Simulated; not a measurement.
# Timings for CSi5: PBE, PBE0 and more

CSi5 has 6 atoms, and is taken here as neutral and with spin multiplicity 3, which need not be its ground state. A run at the PBE0-D4/def2-TZVP level (216 basis functions) needed 14 s, on 4 threads of an Intel Xeon 6975P-C (Granite Rapids). Every run below took under a minute.

Neighbour distances: Si–Si 2.44 to 2.55 Å, Si–C 1.90 to 2.26 Å. Single points, run with an electronic-structure code. Settings: def2-TZVP (216 functions); unrestricted; no search from other starts. Hardware for each run: 4 threads of an Intel Xeon 6975P-C (Granite Rapids).

| Method | Energy (hartree) | Wall time | Notes |
| --- | --- | --- | --- |
| PBE-D4 | −1484.72969 | 3.5 s | started from an earlier run |
| r²SCAN-D4 | −1485.32598 | 8.0 s | started from an earlier run |
| PBE0-D4 | −1484.83951 | 14 s |  |

No ratio to PBE-D4 is drawn for r²SCAN-D4 or PBE0-D4, because of different settings or a start from an earlier run.

The PBE0-D4 run was launched with `dft run in.yaml --threads 4 --pin off --events-out ev --progress --plain --max-ram 4787MiB`.

Each time is the wall time of a single run on a host shared with other jobs, which makes it rough. The program was a development build of December 2026, and later builds may differ in speed. Results belong to these settings; their convergence is not shown here.
